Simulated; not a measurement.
# What PBE and CCSD(T) cost for NbHO2ClF

NbHO2ClF has 6 atoms, and is taken here with a charge of +1 and with spin multiplicity 2. A run at the CCSD(T)/def2-TZVPP level (205 basis functions) took 23 s, on one NVIDIA H100 GPU and 2 threads of an AMD EPYC 7R13 (Zen 3). Every run below took under five minutes.

Neighbour distances: Nb–Cl 2.30 Å, Nb–F 1.86 Å, Nb–O 1.68 to 1.87 Å, O–H 0.96 Å. Single points, computed with an electronic-structure code. Settings: unrestricted; core potential.

| Method | Basis | Energy (hartree) | Correlation energy (hartree) | Wall time | Hardware | Notes |
| --- | --- | --- | --- | --- | --- | --- |
| PBE-D4 | def2-TZVPP (205 functions) | −767.66740 | – | 28 s | 2 threads, AMD EPYC 7R13 (Zen 3) |  |
| r²SCAN-D4 | def2-TZVPP (205 functions) | −767.95474 | – | 43 s | 2 threads, AMD EPYC 7R13 (Zen 3) |  |
| B3LYP-D4 | def2-TZVPP (205 functions) | −768.08882 | – | 27 s | 2 threads, AMD EPYC 7R13 (Zen 3) |  |
| PBE0-D4 | def2-TZVPP (205 functions) | −767.62862 | – | 20 s | 2 threads, AMD EPYC 7R13 (Zen 3) |  |
| ωB97M-V | def2-TZVPP (205 functions) | −767.85568 | – | 83 s | 2 threads, AMD EPYC 7R13 (Zen 3) |  |
| B2PLYP | def2-TZVPP (205 functions) | −767.68848 | – | 37 s | 2 threads, AMD EPYC 7R13 (Zen 3) | 8 frozen orbitals |
| MP2 | def2-QZVPP (352 functions) | −767.05264 | −1.43521 | 23 s | 1 × NVIDIA H100 + 2 threads, AMD EPYC 7R13 (Zen 3) | 8 frozen orbitals |
| CCSD(T) | def2-TZVPP (205 functions) | −766.98512 | −1.39811 | 23 s | 1 × NVIDIA H100 + 2 threads, AMD EPYC 7R13 (Zen 3) | 8 frozen orbitals |

No ratio to PBE-D4/def2-TZVPP is drawn for the higher levels, because of different hardware or settings or searches for a lower state. The T1 diagnostic reaches 0.079, so coupled cluster is less dependable here than usual.

The CCSD(T)/def2-TZVPP run was launched with `dft run in.yaml --threads 2 --pin off --events-out ev --progress --plain --max-ram 32768MiB --backend cuda --devices 0, --max-vram 18GiB`.

Each time is the wall time of a single run on a host shared with other jobs, which makes it rough. Other jobs may have used the GPU too. The times of the program are those of a development build of December 2026. Unless noted, its times include a search for a lower state from other starts. Results belong to these settings; their convergence is not shown here.
